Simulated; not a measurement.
# How long does PBE0 take for C6H6BOP?

C6H6BOP (SMILES [BH2-]1[O+]=Cc2pcccc21) has 15 atoms, and is taken here as neutral and with spin multiplicity 3, which need not be its ground state. A run at the PBE0/def2-SVPD level (235 basis functions) took 35 s, on 2 threads of an Arm Neoverse V2. Every run below took under a minute.

Neighbour distances include: C–P 1.74 to 1.77 Å, C–O 1.28 Å, B–O 1.56 Å, C–C 1.40 to 1.43 Å. Single point, run with an electronic-structure code. Settings: def2-SVPD (235 functions); unrestricted. PBE0 took 35 s on 2 threads of an Arm Neoverse V2. Result: energy −672.72931 hartree.

Another geometry was used too. Neighbour distances include: C–P 1.73 to 1.76 Å, C–O 1.26 Å, B–O 1.54 Å, C–C 1.38 to 1.42 Å. Single point, run with an electronic-structure code. Settings: def2-SVP (160 functions); unrestricted; no search from other starts. r²SCAN-D4 took 9.6 s on 2 threads of an Arm Neoverse V2. Result: energy −673.01977 hartree.

The PBE0/def2-SVPD run was launched with `dft run input.yaml --threads 2 --pin off --max-ram 5220MiB --events-out events.jsonl --progress --plain --runs-dir runs`.

Each time is the wall time of a single run on a host shared with other jobs, which makes it rough. The program was a development build of December 2026, and later builds may differ in speed. Unless noted, its times include a search for a lower state from other starts. The results hold for the settings shown, and need not be converged.
